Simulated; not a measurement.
# How long does B3LYP take for BH2OCl2F?

BH2OCl2F has 7 atoms, and is taken here as neutral and with spin multiplicity 1. A geometry optimisation at the B3LYP/def2-SVP level (88 basis functions) took 28 s, on 2 threads of an Arm Neoverse V1. Every run below took under a minute.

Neighbour distances at the start: B–Cl 1.75 to 1.76 Å, B–F 1.32 Å, O–H 0.97 to 0.98 Å. No bond of normal length joins BCl2F and H2O, which come within 2.13 Å. Geometry optimisation, computed with an electronic-structure code. Settings: def2-SVP (88 functions). B3LYP took 28 s on 2 threads of an Arm Neoverse V1. Result: energy −1121.25926 hartree, dipole 4.90 D.

Neighbour distances at the start: B–Cl 1.76 to 1.78 Å, B–F 1.33 Å, O–H 0.98 to 0.99 Å. No bond of normal length joins BCl2F and H2O, which come within 2.13 Å. Geometry optimisation, computed with an electronic-structure code. Settings: def2-SVP (88 functions). BLYP-D4 took 7.3 s on 2 threads of an Intel Xeon 6975P-C (Granite Rapids). Result: energy −1121.19181 hartree, dipole 4.50 D.

The B3LYP run was launched with `dft run input.yaml --threads 2 --pin off --max-ram 3072MiB --backend cpu --events-out ev --progress --plain --runs-dir out`.

Each time is the wall time of a single run on a host shared with other jobs, which makes it rough. The times of the program are those of a development build of December 2026. Unless noted, its times include a search for a lower state from other starts. Results belong to these settings; their convergence is not shown here.
